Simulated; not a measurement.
# The cost of calculations on In8P7F3

In8P7F3 has 18 atoms, and is taken here with a charge of +1 and with spin multiplicity 2. A run at the PBE0-D4/def2-TZVP level (752 basis functions) finished in 35 s, on one NVIDIA H100 GPU and 2 threads of an AMD EPYC 7R13 (Zen 3).

Neighbour distances: In–In 3.30 to 3.53 Å, In–P 2.49 to 3.05 Å, In–F 2.00 to 2.29 Å, P–P 2.17 to 2.23 Å. Single points, run with an electronic-structure code. Settings: def2-TZVP (752 functions); unrestricted; no search from other starts; density fitting; core potential. Each one ran with one NVIDIA H100 GPU and 2 threads of an AMD EPYC 7R13 (Zen 3).
- PBE-D4 (started from an earlier run): 19 s; energy −4209.40668 hartree
- PBE0-D4: 35 s; energy −4209.52489 hartree
- r²SCANh-D4 (started from an earlier run): 25 s; energy −4210.79561 hartree

No ratio to PBE-D4 is drawn for PBE0-D4 or r²SCANh-D4, because of different settings or a start from an earlier run.

The PBE0-D4 run was launched with `dft run in.yaml --threads 2 --pin off --events-out ev --progress --plain --max-ram 32768MiB --backend cuda --devices 0, --max-vram 18GiB`.

Times are wall-clock times, each measured once on a shared host, where other jobs can slow it. Other jobs may have used the GPU too. The times of the program are those of a development build of December 2026. The results hold for the settings shown, and need not be converged.
